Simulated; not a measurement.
# What PBE and CCSD(T) cost for CH5GaS

CH5GaS has 8 atoms, and is taken here as neutral and with spin multiplicity 1. A run at the CCSD(T)/def2-TZVPP level (191 basis functions) took 28 s, on 4 threads of a virtual AMD Turin.

Neighbour distances include: Ga–S 2.53 Å, Ga–C 1.84 Å, Ga–H 1.55 Å, S–H 1.34 to 1.47 Å. The geometry comes from a search for a transition state. Single points, computed with an electronic-structure code. Hardware for each run: 4 threads of a virtual AMD Turin.

| Method | Basis | Energy (hartree) | Correlation energy (hartree) | HOMO–LUMO gap (eV) | Wall time | Notes |
| --- | --- | --- | --- | --- | --- | --- |
| BLYP-D4 | def2-TZVPP (191 functions) | −2364.16367 | – | – | 1.6 s |  |
| PBE-D4 | def2-TZVPP (191 functions) | −2363.59491 | – | – | 1.6 s |  |
| B97M-V | def2-TZVPP (191 functions) | −2363.63753 | – | – | 3.7 s |  |
| r²SCAN-D4 | def2-TZVPP (191 functions) | −2364.04631 | – | – | 2.7 s |  |
| HF | STO-3G (37 functions) | −2334.22586 | – | – | 0.30 s |  |
| B3LYP-D4 | def2-TZVPP (191 functions) | −2364.19010 | – | – | 2.2 s |  |
| PBE0-D4 | def2-TZVPP (191 functions) | −2363.66628 | – | 4.61 | 1.5 s |  |
| ωB97M-V | def2-TZVPP (191 functions) | −2363.94116 | – | – | 5.5 s |  |
| B2PLYP | def2-TZVPP (191 functions) | −2363.57005 | – | – | 3.0 s | 15 frozen orbitals |
| MP2 | def2-QZVPP (366 functions) | −2362.42427 | −0.89501 | – | 15 s | 15 frozen orbitals |
| RPA@PBE | def2-TZVPP (191 functions) | −2362.43924 | −1.02018 | – | 2.8 s | 15 frozen orbitals |
| CCSD(T) | def2-TZVPP (191 functions) | −2362.15307 | −0.67736 | – | 28 s | 15 frozen orbitals |

At the same numerical settings on the same kind of machine, B2PLYP/def2-TZVPP took about 1.9 times as long as PBE-D4/def2-TZVPP, RPA@PBE/def2-TZVPP about 1.8 times and CCSD(T)/def2-TZVPP about 18 times. No ratio to PBE-D4/def2-TZVPP is drawn for MP2/def2-QZVPP, since the runs differ in settings.

The CCSD(T)/def2-TZVPP run was launched with `dft run in.yaml --threads 4 --pin off --events-out ev --progress --plain --max-ram 9574MiB`.

Each time is the wall time of a single run on a shared host, where other jobs can slow it. The program was a development build of December 2026, and later builds may differ in speed. Unless noted, its times include a search for a lower state from other starts. Results belong to these settings; their convergence is not shown here.
